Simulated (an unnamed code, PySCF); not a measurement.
# What r²SCAN cost for C4H5ClF2O2

C4H5ClF2O2 (SMILES COC1(C(F)(F)Cl)CO1) has 14 atoms, and is taken here as neutral and with spin multiplicity 1.

Neighbour distances include: C–Cl 1.78 Å, C–F 1.34 to 1.35 Å, C–O 1.36 to 1.43 Å, C–C 1.47 to 1.53 Å. Single points, run with the unnamed code. Hardware for each run: 4 threads of an Arm Neoverse V1.

| Method | Basis | Energy (hartree) | Wall time | Notes |
| --- | --- | --- | --- | --- |
| r²SCAN-D4 | def2-SVP (155 functions) | −964.91079 | 2.3 s | no search from other starts |
| HF | STO-3G (54 functions) | −950.83526 | 0.26 s |  |

Neighbour distances include: C–Cl 1.78 Å, C–F 1.34 to 1.35 Å, C–O 1.36 to 1.43 Å, C–C 1.47 to 1.53 Å. NMR calculation with field gradients, run with PySCF 2.14.0 (with in-house routines). Settings: pcSseg-1 (185 functions); density fitting; PBE0. Result: mean C shielding 103.9 ppm, mean H shielding 28.34 ppm, HOMO–LUMO gap 9.04 eV.

The r²SCAN-D4/def2-SVP run was launched with `dft run input.yaml --threads 4 --pin off --max-ram 7830MiB --events-out events.jsonl --progress --plain --runs-dir runs`.

Each time is the wall time of a single run on a host shared with other jobs, which makes it rough. The unnamed code was a development build of December 2026, and later builds may differ in speed. Unless noted, its times include a search for a lower state from other starts. The results hold for the settings shown, and need not be converged.
